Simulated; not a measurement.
How long does r²SCAN take for CH2OSSb?

CH2OSSb (SMILES [CH2]1O[S+]=[Sb]1) has 6 atoms, and is taken here with a charge of +1 and with spin multiplicity 1. A run at the r²SCAN-D4/def2-SVP level (82 basis functions) needed 1.9 s, on 2 threads of an Intel Xeon at 2.5 GHz (Skylake/Cascade Lake).

Neighbour distances include: Sb–S 2.41 Å, C–Sb 2.22 Å, S–O 1.62 Å, C–O 1.40 Å. Single points, run with an electronic-structure code. Each one ran with 2 threads of an Intel Xeon at 2.5 GHz (Skylake/Cascade Lake).

Method     Basis                    Energy (hartree)  HOMO–LUMO gap (eV)  Wall time  Notes
r²SCAN-D4  def2-SVP (82 functions)  −752.43438        2.07                1.9 s      no search from other starts; core potential
HF         STO-3G (48 functions)    −6756.72487       –                   0.91 s

No ratio is drawn from the two times, since the runs differ in settings.

The r²SCAN-D4/def2-SVP run was launched with:
    dft run input.yaml --threads 2 --pin off --max-ram 4350MiB --events-out events.jsonl --progress --plain --runs-dir runs

Each time is the wall time of a single run on a shared host, where other jobs can slow it. The times of the program are those of a development build of December 2026. Unless noted, its times include a search for a lower state from other starts. Results belong to these settings; their convergence is not shown here.
